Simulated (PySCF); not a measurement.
# C8H10Ge: results and run times by method

C8H10Ge (SMILES C#[C][GeH]1[CH2]C=C[CH]1C=C) has 19 atoms, and is taken here as neutral and with spin multiplicity 1. An NMR calculation at the PBE0/pcSseg-1 level (227 basis functions) took 94 s in PySCF, on 1 thread of an Arm Neoverse N1.

Neighbour distances: Ge–C 1.90 to 1.99 Å, C–C 1.22 to 1.51 Å, Ge–H 1.54 Å, C–H 1.08 to 1.10 Å. NMR calculations, computed with PySCF 2.14.0 (with in-house routines). Settings: pcSseg-1 (227 functions); density fitting. Hardware for each run: 1 thread of an Arm Neoverse N1.
- PBE0 (continuum solvent, dimethylsulfoxide; also field gradients): 94 s; mean C shielding 82.4 ppm, mean H shielding 26.91 ppm, HOMO–LUMO gap 6.62 eV
- ωB97X-D: 1.9 min; mean C shielding 83.3 ppm, mean H shielding 27.26 ppm, HOMO–LUMO gap 10.19 eV

No cost ratio is given, since the runs differ in settings.

Times are wall-clock times, each measured once on a host shared with other jobs, which makes it rough. The results hold for the settings shown, and need not be converged.
